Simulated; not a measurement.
The cost of calculations on Be6O5

Be6O5 has 11 atoms, and is taken here with a charge of +1 and with spin multiplicity 2. A run at the CCSD(T)/def2-SVP level (124 basis functions) finished in 2.8 min, on 4 threads of an Arm Neoverse V2, building on an earlier run. Every run below took under five minutes.

Neighbour distances: Be–O 1.42 to 1.62 Å, Be–Be 2.07 Å. Single points, computed with an electronic-structure code. Settings: unrestricted; no search from other starts; started from an earlier run. Each one ran with 4 threads of an Arm Neoverse V2.

Method     Basis                      Energy (hartree)  Correlation energy (hartree)  Wall time  Notes
PBE-D4     def2-TZVP (269 functions)  −464.55045        –                             7.0 s      also forces
revPBE-D4  def2-TZVP (269 functions)  −464.98887        –                             6.5 s
B97M-V     def2-TZVP (269 functions)  −465.14597        –                             22 s
r²SCAN-D4  def2-TZVP (269 functions)  −464.89772        –                             13 s
HF         def2-TZVP (269 functions)  −462.69314        –                             7.0 s
PBE0-D4    def2-TZVP (269 functions)  −464.56504        –                             11 s
MP2        def2-TZVP (269 functions)  −464.23168        −1.53853                      11 s       5 frozen orbitals
CCSD(T)    def2-SVP (124 functions)   −463.19039        −1.09603                      2.8 min    5 frozen orbitals

No ratio to PBE-D4/def2-TZVP is drawn for the higher levels, since the runs differ in settings. The T1 diagnostic reaches 0.053, so coupled cluster is less dependable here than usual.

The CCSD(T)/def2-SVP run was launched with:
    dft run in.yaml --threads 4 --pin off --events-out ev --progress --plain --max-ram 4787MiB

Each time is the wall time of a single run on a host shared with other jobs, which makes it rough. The times of the program are those of a development build of December 2026. Results belong to these settings; their convergence is not shown here.
